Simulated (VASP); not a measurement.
How long does r²SCAN take for BePd?

The system is a crystal of composition BePd. A relaxation of cell and atoms at the r²SCAN level (4 atoms, 12×12×10 k mesh) took 15 min in VASP, with 1 MPI rank on an AMD EPYC (Zen 5).

Starting cell: 4 atoms, space group P6_3/mmc, edges of 3.825, 3.825 and 4.492 Å, angles of 90°, 90° and 120°, 14.23 Å³ per atom. Relaxation of cell and atoms, computed with VASP 6.6.1. Settings: plane waves to 600 eV with PAW (Be, Pd); a 12×12×10 k mesh; no spin polarisation. r²SCAN took 15 min with 1 MPI rank on an AMD EPYC (Zen 5). Result: relaxed volume 14.30 Å³/atom, no gap.

The time of r²SCAN includes a first step with PBE, which took 54 s.

Starting cell: 4 atoms, space group P6_3/mmc, edges of 3.240, 3.240 and 5.184 Å, angles of 90°, 90° and 120°, 11.78 Å³ per atom. Relaxation of cell and atoms, run with VASP 6.6.1. Settings: plane waves to 600 eV with PAW (Be, Pd); an 8×8×5 k mesh; no spin polarisation. PBE took 3.3 min with 1 MPI rank on an Intel Xeon (Emerald Rapids). Result: relaxed volume 12.05 Å³/atom, no gap.

Each step of the r²SCAN run was launched with:
    mpirun -np 1 vasp_std > vasp.out

Each time is the wall time of a single run on a host shared with other jobs, which makes it rough. Results belong to these settings; their convergence is not shown here.
